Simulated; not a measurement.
# The cost of calculations on SiN2H3F2

SiN2H3F2 (SMILES [NH][Si](N)(F)F) has 8 atoms, and is taken here as neutral and with spin multiplicity 2. A run at the CCSD(T)/def2-TZVPP level (208 basis functions) finished in 83 s, on 4 threads of an Intel Xeon 6975P-C (Granite Rapids).

Neighbour distances: Si–F 1.59 Å, Si–N 1.68 to 1.72 Å, N–H 1.00 to 1.02 Å. Single points, computed with an electronic-structure code. Settings: unrestricted. Each one ran with 4 threads of an Intel Xeon 6975P-C (Granite Rapids).

| Method | Basis | Energy (hartree) | Correlation energy (hartree) | Dipole (D) | Wall time | Notes |
| --- | --- | --- | --- | --- | --- | --- |
| BLYP-D4 | def2-TZVPP (208 functions) | −600.74085 | – | – | 1.8 s |  |
| revPBE-D4 | def2-TZVPP (208 functions) | −600.61989 | – | – | 1.4 s |  |
| B97M-V | def2-TZVPP (208 functions) | −600.61364 | – | – | 4.5 s |  |
| r²SCAN-D4 | def2-TZVPP (208 functions) | −600.61739 | – | 1.96 | 3.2 s | also forces |
| BHLYP-D4 | def2-TZVPP (208 functions) | −600.65987 | – | – | 2.6 s |  |
| HSE06-D4 | def2-TZVPP (208 functions) | −600.32159 | – | – | 2.8 s |  |
| PBE0-D4 | def2-TZVPP (208 functions) | −600.34183 | – | – | 2.5 s |  |
| B2PLYP | def2-TZVPP (208 functions) | −600.47330 | – | – | 3.6 s | 9 frozen orbitals |
| MP2 | def2-QZVPP (388 functions) | −599.88338 | −1.07673 | – | 16 s | 9 frozen orbitals |
| RPA@PBE | def2-TZVPP (208 functions) | −600.25877 | −1.54903 | – | 3.6 s | 9 frozen orbitals |
| CCSD(T) | def2-TZVPP (208 functions) | −599.82706 | −1.04534 | – | 83 s | 9 frozen orbitals |

No ratio to BLYP-D4/def2-TZVPP is drawn for the higher levels, because of different settings or searches for a lower state.

The CCSD(T)/def2-TZVPP run was launched with `dft run in.yaml --threads 4 --pin off --events-out ev --progress --plain --max-ram 10444MiB`.

Times are wall-clock times, each measured once on a host shared with other jobs, which makes it rough. The program was a development build of December 2026, and later builds may differ in speed. Unless noted, its times include a search for a lower state from other starts. The results hold for the settings shown, and need not be converged.
